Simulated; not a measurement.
# LaNbF2 at 2 levels of theory: results, times and hardware

The system is a crystal of composition LaNbF2. A run at the r²SCAN level (8 atoms, 8×8×4 k mesh) needed 1.9 min, on 1 thread of an Intel Xeon 6975P-C (Granite Rapids). Every run below took under five minutes.

Cell: 8 atoms, space group P4/nmm, edges of 3.734, 3.734 and 9.415 Å, angles of 90°, 16.41 Å³ per atom. Single points with forces and stress, computed with an electronic-structure code. Settings: no spin polarisation. Hardware for each run: 1 thread of an Intel Xeon 6975P-C (Granite Rapids).

| Method | Basis | k mesh | Gap (eV) | Pressure (GPa) | Largest force (eV/Å) | Wall time | Notes |
| --- | --- | --- | --- | --- | --- | --- | --- |
| PBE | PAW, 420 eV | 6×6×4 | none | −0.1 | 0.036 | 10 s |  |
| r²SCAN | PAW, 500 eV | 8×8×4 | none | −2.0 | 0.084 | 1.9 min | also bands on a path, DOS, Bader charges, populations and fields on a grid |

No cost ratio is given, since the runs differ in settings.

The r²SCAN run was launched with `dft run input.yaml --threads 1 --pin off --max-ram 2560MiB --backend cpu --events-out ev --progress --plain --runs-dir out`.

Times are wall-clock times, each measured once on a shared host, where other jobs can slow it. The program was a development build of December 2026, and later builds may differ in speed. Results belong to these settings; their convergence is not shown here.
